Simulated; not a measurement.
# UCu2As2 at 5 levels of theory: results, times and hardware

The system is a crystal of composition UCu2As2. A run at the HSE06-D3(BJ) level (5 atoms, 6×6×4 k mesh) finished in 4.2 min, on 8 threads of an Arm Neoverse V1, building on an earlier run. Every run below took under five minutes.

Starting cell: 5 atoms, space group P-3m1, edges of 4.093, 4.093 and 6.863 Å, angles of 90°, 90° and 120°, 19.91 Å³ per atom. Relaxations at fixed volume, run with an electronic-structure code. Further output: populations. Settings: a 6×6×4 k mesh; spin-polarised; started from an earlier run. Hardware for each run: 8 threads of an Arm Neoverse V1.

| Method | Basis | Gap (eV) | Net moment (μB) | Wall time | Notes |
| --- | --- | --- | --- | --- | --- |
| PBE-D3(BJ)+U | PAW, 420 eV | none | 2.83 | 8.5 s | U = 4 eV on U |
| PBEsol-D3(BJ)+U | PAW, 420 eV | none | 2.82 | 11 s | U = 4 eV on U |
| r²SCAN+U | PAW, 500 eV | none | 2.68 | 34 s | U = 2 eV on U |

No ratio to PBE-D3(BJ)+U is drawn for r²SCAN+U, since the runs differ in settings.

Another cell: 5 atoms, space group P-3m1, edges of 4.093, 4.093 and 6.862 Å, angles of 90°, 90° and 120°, 19.91 Å³ per atom. Single points with forces, stress, populations and fields on a grid, computed with an electronic-structure code. Settings: plane waves to 420 eV with PAW; a 6×6×4 k mesh; spin-polarised. Each run used 8 threads of an Arm Neoverse V1.

| Method | Gap (eV) | Pressure (GPa) | Largest force (eV/Å) | Net moment (μB) | Wall time | Notes |
| --- | --- | --- | --- | --- | --- | --- |
| PBE | none | −4.8 | 0.835 | 2.04 | 6.0 s |  |
| HSE06-D3(BJ) | none | −8.5 | 0.606 | 2.46 | 4.2 min | started from an earlier run; also DOS |

No cost ratio is given, since the runs differ in settings. The forces show that the atoms are well away from equilibrium.

The HSE06-D3(BJ) run was launched with `dft run input.yaml --threads 8 --pin off --max-ram 12288MiB --backend cpu --events-out ev --progress --plain --runs-dir out`.

Times are wall-clock times, each measured once on a host shared with other jobs, which makes it rough. The program was a development build of December 2026, and later builds may differ in speed. With spin, its times can include a search for a lower state. Some runs may not have reached the lowest state. The results hold for the settings shown, and need not be converged.
